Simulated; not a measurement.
# C4H10B2: results and run times by method

C4H10B2 (SMILES BCBC=CC) has 16 atoms, and is taken here as neutral and with spin multiplicity 1. A run at the CCSD(T)/def2-SVP level (134 basis functions) needed 12 s, on 4 threads of an Arm Neoverse V2. Every run below took under a minute.

Neighbour distances: C–C 1.35 to 1.49 Å, B–C 1.54 to 1.57 Å, C–H 1.10 to 1.11 Å, B–H 1.21 Å. Single points, run with an electronic-structure code. Each one ran with 4 threads of an Arm Neoverse V2.

| Method | Basis | Energy (hartree) | Correlation energy (hartree) | Wall time | Notes |
| --- | --- | --- | --- | --- | --- |
| MP2 | def2-TZVPP (326 functions) | −207.57848 | −0.87050 | 4.5 s | 6 frozen orbitals |
| CCSD(T) | def2-SVP (134 functions) | −207.30316 | −0.81826 | 12 s | 6 frozen orbitals |

No ratio is drawn from the two times, since the runs differ in settings.

Another geometry was used too. Neighbour distances: C–C 1.34 to 1.49 Å, B–C 1.54 to 1.59 Å, C–H 1.08 to 1.09 Å, B–H 1.17 Å. Single point, run with an electronic-structure code. Settings: def2-SVP (134 functions); no search from other starts. r²SCAN-D4 took 1.1 s on 4 threads of an Arm Neoverse V2. Result: energy −207.80524 hartree.

The CCSD(T)/def2-SVP run was launched with `dft run input.yaml --threads 4 --pin off --max-ram 7830MiB --events-out events.jsonl --progress --plain --runs-dir runs`.

Times are wall-clock times, each measured once on a shared host, where other jobs can slow it. The times of the program are those of a development build of December 2026. Unless noted, its times include a search for a lower state from other starts. The results hold for the settings shown, and need not be converged.
